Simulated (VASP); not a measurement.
CaSi6: results and run times by method

The system is a crystal of composition CaSi6. A run at the r²SCAN level (7 atoms, 7×7×7 k mesh) finished in 2.2 min in VASP, with 1 MPI rank on an Intel Xeon 6975P-C (Granite Rapids). Every run below took under five minutes.

Cell: 7 atoms, space group Pm-3m, edges of 4.958 Å, angles of 90°, 17.41 Å³ per atom. Single point with forces and stress, computed with VASP 6.6.1. Settings: plane waves to 500 eV with PAW (Ca_sv, Si); a 7×7×7 k mesh; no spin polarisation. PBE took 37 s with 1 MPI rank on an Intel Xeon Platinum 8481C (Sapphire Rapids). Result: no gap, pressure 56.9 GPa, largest force 8.511 eV/Å.

The forces show that the atoms are well away from equilibrium.

Another cell: 7 atoms, space group Pm-3m, edges of 5.081 Å, angles of 90°, 18.74 Å³ per atom. Single point with forces, stress and fields on a grid, run with VASP 6.6.1. Settings: plane waves to 550 eV with PAW (Ca_sv, Si); a 7×7×7 k mesh; no spin polarisation. r²SCAN took 2.2 min with 1 MPI rank on an Intel Xeon 6975P-C (Granite Rapids). Result: no gap, pressure 39.3 GPa, largest force 7.025 eV/Å.

The forces show that the atoms are well away from equilibrium. The time of r²SCAN includes a first step with PBE, which took 36 s.

Each step of the r²SCAN run was launched with:
    mpirun -np 1 vasp_std > vasp.out

Times are wall-clock times, each measured once on a shared host, where other jobs can slow it. Results belong to these settings; their convergence is not shown here.
